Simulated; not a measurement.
# Timings for AuNS: r²SCAN and PBE0

AuNS (SMILES N#[S][Au]) has 3 atoms, and is taken here as neutral and with spin multiplicity 3, which need not be its ground state. A run at the PBE0/def2-TZVPD level (126 basis functions) finished in 22 s, on 1 thread of an AMD EPYC (Zen 3). Every run below took under a minute.

Neighbour distances: Au–S 2.31 Å, N–S 1.49 Å. Single point, computed with an electronic-structure code. Settings: def2-TZVPD (126 functions); unrestricted; core potential. PBE0 took 22 s on 1 thread of an AMD EPYC (Zen 3). Result: energy −588.42747 hartree.

Another geometry was used too. Neighbour distances: Au–S 2.41 Å, N–S 1.47 Å. Single point, computed with an electronic-structure code. Settings: def2-SVP (64 functions); unrestricted; no search from other starts; core potential. r²SCAN-D4 took 6.3 s on 1 thread of an AMD EPYC (Zen 3). Result: energy −588.41434 hartree.

The PBE0/def2-TZVPD run was launched with `dft run input.yaml --threads 1 --pin off --max-ram 2610MiB --events-out events.jsonl --progress --plain --runs-dir runs`.

Each time is the wall time of a single run on a host shared with other jobs, which makes it rough. The program was a development build of December 2026, and later builds may differ in speed. Unless noted, its times include a search for a lower state from other starts. The results hold for the settings shown, and need not be converged.
